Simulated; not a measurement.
Timings for C6H12O4Si: PBE, MP2 and more

C6H12O4Si has 23 atoms, and is taken here as neutral and with spin multiplicity 1. A run at the MP2/def2-SVP level (218 basis functions) finished in 4.8 s, on 4 threads of an Arm Neoverse V2, building on an earlier run. Every run below took under a minute.

Neighbour distances include: Si–O 1.71 Å, Si–C 1.85 Å, C–O 1.21 to 1.35 Å, C–C 1.50 Å. Single points, computed with an electronic-structure code. Settings: no search from other starts. Each run used 4 threads of an Arm Neoverse V2.

Method      Basis                      Energy (hartree)  Correlation energy (hartree)  HOMO–LUMO gap (eV)  Dipole (D)  Wall time  Notes
PBE-D4      def2-TZVP (419 functions)  −825.88724        –                             5.12                1.70        9.0 s      started from an earlier run; also forces
revPBE-D4   def2-TZVP (419 functions)  −826.47867        –                             5.15                –           7.0 s      started from an earlier run
r²SCAN-D4   def2-TZVP (419 functions)  −826.34683        –                             5.74                –           14 s       started from an earlier run
HF          6-31G (127 functions)      −822.43341        –                             16.13               –           1.2 s
B3LYP-D4    6-31G (127 functions)      −826.22385        –                             7.34                –           3.0 s
PBE0-D4     def2-TZVP (419 functions)  −825.93733        –                             7.92                –           16 s       started from an earlier run
r²SCANh-D4  def2-TZVP (419 functions)  −826.31504        –                             6.78                –           20 s       started from an earlier run
MP2         def2-SVP (218 functions)   −823.89224        −1.63915                      –                   –           4.8 s      15 frozen orbitals; started from an earlier run

On like hardware and at like settings, B3LYP-D4/6-31G took about 2.4 times as long as HF/6-31G. No ratio to HF/6-31G is drawn for PBE0-D4/def2-TZVP, r²SCANh-D4/def2-TZVP or MP2/def2-SVP, since the runs differ in settings.

The MP2/def2-SVP run was launched with:
    dft run in.yaml --threads 4 --pin off --events-out ev --progress --plain --max-ram 6963MiB

Times are wall-clock times, each measured once on a host shared with other jobs, which makes it rough. The times of the program are those of a development build of December 2026. Results belong to these settings; their convergence is not shown here.
